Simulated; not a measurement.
# C5H4Cl3F: results and run times by method

C5H4Cl3F (SMILES C#CC(CF)C(Cl)(Cl)Cl) has 13 atoms, and is taken here as neutral and with spin multiplicity 1. A run at the r²SCAN-D4/def2-SVP level (158 basis functions) took 2.3 s, on 4 threads of an Arm Neoverse V2. Every run below took under ten seconds.

Neighbour distances: C–Cl 1.77 to 1.78 Å, C–F 1.37 Å, C–C 1.20 to 1.54 Å, C–H 1.05 to 1.10 Å. Single points, run with an electronic-structure code. Each one ran with 4 threads of an Arm Neoverse V2.

| Method | Basis | Energy (hartree) | Wall time | Notes |
| --- | --- | --- | --- | --- |
| r²SCAN-D4 | def2-SVP (158 functions) | −1672.39161 | 2.3 s | no search from other starts |
| HF | STO-3G (61 functions) | −1651.01496 | 0.26 s |  |

No ratio is drawn from the two times, since the runs differ in settings.

The r²SCAN-D4/def2-SVP run was launched with `dft run input.yaml --threads 4 --pin off --max-ram 7830MiB --events-out events.jsonl --progress --plain --runs-dir runs`.

Each time is the wall time of a single run on a shared host, where other jobs can slow it. The program was a development build of December 2026, and later builds may differ in speed. Unless noted, its times include a search for a lower state from other starts. The results hold for the settings shown, and need not be converged.
